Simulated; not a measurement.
# How long does r²SCAN take for YbPtIn2?

The system is a periodic cell of composition YbPtIn2. A run at the r²SCAN level (32 atoms, 3×3×2 shifted k mesh) finished in 17 s, on 8 threads of an Intel Xeon 6975P-C (Granite Rapids). Every run below took under a minute.

Cell: 32 atoms, space group Cmcm, edges of 8.691, 9.013 and 10.385 Å, angles of 90°, 90° and 118.8°, 22.27 Å³ per atom. Single point with forces, stress and fields on a grid, computed with an electronic-structure code. Settings: plane waves to 500 eV with PAW; a 3×3×2 shifted k mesh; no spin polarisation. r²SCAN took 17 s on 8 threads of an Intel Xeon 6975P-C (Granite Rapids). Result: no gap, pressure 0.1 GPa, largest force 0.033 eV/Å.

Another cell: 32 atoms, space group Cmcm, edges of 8.591, 8.974 and 10.281 Å, angles of 90°, 90° and 118.6°, 21.75 Å³ per atom. Single point with forces and stress, run with an electronic-structure code. Settings: plane waves to 420 eV with PAW; a 3×3×2 shifted k mesh; no spin polarisation. PBEsol took 26 s on 8 threads of an Arm Neoverse N1. Result: no gap, pressure 0.1 GPa, largest force 0.034 eV/Å.

The r²SCAN run was launched with `dft run input.yaml --threads 8 --pin off --max-ram 14336MiB --backend cpu --events-out ev --progress --plain --runs-dir out`.

Times are wall-clock times, each measured once on a host shared with other jobs, which makes it rough. The times of the program are those of a development build of December 2026. Results belong to these settings; their convergence is not shown here.
